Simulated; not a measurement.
# What PBE and HSE06 cost for BSi30

The system is a supercell of composition BSi30 with a charge of +2 per cell. A run at the HSE06 level (31 atoms, 1×1×1 shifted k mesh) finished in 50 s, on one NVIDIA H100 GPU and 2 threads of an AMD EPYC 7R13 (Zen 3), building on an earlier run. Every run below took under a minute.

Cell: 31 atoms, edges of 9.474 Å, angles of 109.5°, 21.12 Å³ per atom. Single points with forces, computed with an electronic-structure code. Settings: a 1×1×1 shifted k mesh; spin-polarised; total moment held. Each run used one NVIDIA H100 GPU and 2 threads of an AMD EPYC 7R13 (Zen 3).
- PBE (plane waves to 550 eV with PAW): 14 s; gap 0.09 eV, largest force 0.016 eV/Å, net moment 1.00 μB
- r²SCAN (plane waves to 500 eV with PAW): 14 s; gap 0.14 eV, largest force 0.115 eV/Å, net moment 1.00 μB
- HSE06 (plane waves to 420 eV with PAW; started from an earlier run; also populations, field gradients and analysis of states): 50 s; largest force 0.161 eV/Å

No ratio to PBE is drawn for r²SCAN or HSE06, since the runs differ in settings. At one k point in this cell, the results of HSE06 may be off.

Each time is the wall time of a single run on a host shared with other jobs, which makes it rough. Other jobs may have used the GPU too. The times of the program are those of a development build of December 2026. With spin, its times can include a search for a lower state. Gaps lie between the cell's highest filled and lowest empty level on the k mesh. The 1×1×1 mesh is coarse, and a denser one would cost more. The results hold for the settings shown, and need not be converged.
